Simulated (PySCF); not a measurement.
# C4H7O: results and run times by method

C4H7O (SMILES CC(C)=C[O-]) has 12 atoms, and is taken here with a charge of −1 and with spin multiplicity 1. A run at the ωB97X-D3(BJ)/ma-def2-TZVP level (217 basis functions) took 10 s in PySCF, on 1 thread of an Arm Neoverse V1. Every run below took under a minute.

Neighbour distances: C–O 1.26 Å, C–C 1.39 to 1.49 Å, C–H 1.10 to 1.13 Å. Single points, computed with PySCF 2.14.0 (with in-house routines). Settings: density fitting. Hardware for each run: 1 thread of an Arm Neoverse V1.

| Method | Basis | Energy (hartree) | HOMO–LUMO gap (eV) | Wall time |
| --- | --- | --- | --- | --- |
| BP86 | def2-TZVP (197 functions) | −231.95814 | 3.13 | 20 s |
| TPSSh-D3(BJ) | pcseg-1 (105 functions) | −231.83858 | 4.20 | 7.5 s |
| ωB97X-D3(BJ) | ma-def2-TZVP (217 functions) | −232.05043 | 5.89 | 10 s |

No ratio to BP86/def2-TZVP is drawn for TPSSh-D3(BJ)/pcseg-1 or ωB97X-D3(BJ)/ma-def2-TZVP, since the runs differ in settings. The highest filled level lies above zero in at least one run, where the extra charge is then held only by the finite basis.

Each time is the wall time of a single run on a shared host, where other jobs can slow it. Results belong to these settings; their convergence is not shown here.
